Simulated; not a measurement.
# BSiHClF at 2 levels of theory: results, times and hardware

BSiHClF (SMILES F[SiH]=BCl) has 5 atoms, and is taken here as neutral and with spin multiplicity 1. A run at the r²SCAN-D4/def2-SVP level (69 basis functions) took 0.50 s, on 2 threads of an Intel Xeon 6975P-C (Granite Rapids). Every run below took under ten seconds.

Neighbour distances: Si–F 1.63 Å, B–Cl 1.68 Å, B–Si 1.84 Å, Si–H 1.45 Å. Single points, run with an electronic-structure code. Each run used 2 threads of an Intel Xeon 6975P-C (Granite Rapids).

| Method | Basis | Energy (hartree) | Wall time | Notes |
| --- | --- | --- | --- | --- |
| r²SCAN-D4 | def2-SVP (69 functions) | −874.51101 | 0.50 s | no search from other starts |
| HF | STO-3G (29 functions) | −863.06326 | 0.08 s |  |

No ratio is drawn from the two times, since the runs differ in settings.

The r²SCAN-D4/def2-SVP run was launched with `dft run input.yaml --threads 2 --pin off --max-ram 4350MiB --events-out events.jsonl --progress --plain --runs-dir runs`.

Times are wall-clock times, each measured once on a host shared with other jobs, which makes it rough. The program was a development build of December 2026, and later builds may differ in speed. Unless noted, its times include a search for a lower state from other starts. The results hold for the settings shown, and need not be converged.
